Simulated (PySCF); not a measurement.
# The cost of calculations on C6H5F3

C6H5F3 (SMILES FC1=CC(F)C=CC1F) has 14 atoms, and is taken here as neutral and with spin multiplicity 1. An NMR calculation at the PBE0/pcSseg-1 level (178 basis functions) finished in 26 s in PySCF, on 1 thread of an Arm Neoverse V1. Every run below took under a minute.

Neighbour distances: C–F 1.34 to 1.40 Å, C–C 1.32 to 1.50 Å, C–H 1.08 to 1.10 Å. NMR calculations with field gradients, run with PySCF 2.14.0 (with in-house routines). Settings: density fitting. Each one ran with 1 thread of an Arm Neoverse V1.

| Method | Basis | Mean C shielding (ppm) | Mean H shielding (ppm) | HOMO–LUMO gap (eV) | Wall time | Notes |
| --- | --- | --- | --- | --- | --- | --- |
| PBE0 | pcSseg-1 (178 functions) | 62.7 | 25.43 | 6.69 | 26 s |  |
| WP04 | STO-3G (50 functions) | 137.0 | 27.87 | 6.00 | 7.4 s | continuum solvent, chloroform |

No ratio is drawn from the two times, since the runs differ in settings.

Times are wall-clock times, each measured once on a host shared with other jobs, which makes it rough. The results hold for the settings shown, and need not be converged.
